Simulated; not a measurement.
# CPSSi: results and run times by method

CPSSi (SMILES [C]12[Si]3P1[S]23) has 4 atoms, and is taken here as neutral and with spin multiplicity 2. A run at the r²SCAN-D4/def2-SVP level (68 basis functions) took 4.2 s, on 1 thread of an Arm Neoverse V1. Every run below took under ten seconds.

Neighbour distances include: P–S 2.10 Å, Si–S 2.39 Å, Si–P 2.48 Å, C–S 1.91 Å. Single points, computed with an electronic-structure code. Settings: unrestricted. Each run used 1 thread of an Arm Neoverse V1.
- r²SCAN-D4 (def2-SVP, 68 functions; no search from other starts): 4.2 s; energy −1066.58394 hartree
- HF (STO-3G, 32 functions): 0.46 s; energy −1052.93838 hartree

No cost ratio is given, since the runs differ in settings.

The r²SCAN-D4/def2-SVP run was launched with `dft run input.yaml --threads 1 --pin off --max-ram 2610MiB --events-out events.jsonl --progress --plain --runs-dir runs`.

Times are wall-clock times, each measured once on a shared host, where other jobs can slow it. The program was a development build of December 2026, and later builds may differ in speed. Unless noted, its times include a search for a lower state from other starts. Results belong to these settings; their convergence is not shown here.
